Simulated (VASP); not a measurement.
# Timings for NaV3: PBE and B3LYP

The system is a crystal of composition NaV3. A run at the B3LYP level (4 atoms, 4×4×4 k mesh) took 71 min in VASP, with 1 MPI rank on an Intel Xeon Platinum 8259CL (Cascade Lake).

Cell: 4 atoms, space group Pm-3m, edges of 4.855 Å, angles of 90°, 28.60 Å³ per atom. Single points, computed with VASP 6.6.1. Settings: a 4×4×4 k mesh; no spin polarisation. Each run used 1 MPI rank on an Intel Xeon Platinum 8259CL (Cascade Lake).
- PBE (plane waves to 500 eV with PAW (Na_pv, V_sv)): 23 s; no gap, pressure −17.1 GPa
- B3LYP (plane waves to 400 eV with PAW (Na_pv, V_sv)): 71 min; no gap, pressure −17.4 GPa

No cost ratio is given, since the runs differ in settings. The time of B3LYP includes a first step with PBE, which took 14 s.

Each step of the B3LYP run was launched with `mpirun -np 1 vasp_std > vasp.out`.

Times are wall-clock times, each measured once on a shared host, where other jobs can slow it. Results belong to these settings; their convergence is not shown here.
